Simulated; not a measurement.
The cost of calculations on Pt2Ge

The system is a crystal of composition Pt2Ge. A relaxation of cell and atoms at the r²SCAN level (9 atoms, 6×6×10 k mesh) took 8.9 min, on 1 thread of an Arm Neoverse V1.

Starting cell: 9 atoms, space group P-62m, edges of 6.744, 6.744 and 3.541 Å, angles of 90°, 90° and 120°, 15.50 Å³ per atom. Relaxations of cell and atoms, run with an electronic-structure code. Settings: a 6×6×10 k mesh; no spin polarisation.

Method  Basis        Relaxed volume (Å³/atom)  Gap (eV)  Wall time  Hardware                    Notes
PBE     PAW, 420 eV  15.85                     none      1.8 min    4 threads, Arm Neoverse V2  also fields on a grid
PBEsol  PAW, 420 eV  15.21                     none      3.2 min    2 threads, Arm Neoverse V2
r²SCAN  PAW, 500 eV  15.47                     none      8.9 min    1 thread, Arm Neoverse V1

No ratio to PBE is drawn for r²SCAN, since the runs differ in hardware and settings.

The r²SCAN run was launched with:
    dft run input.yaml --threads 1 --pin off --max-ram 3072MiB --backend cpu --events-out ev --progress --plain --runs-dir out

Each time is the wall time of a single run on a host shared with other jobs, which makes it rough. The program was a development build of December 2026, and later builds may differ in speed. The results hold for the settings shown, and need not be converged.
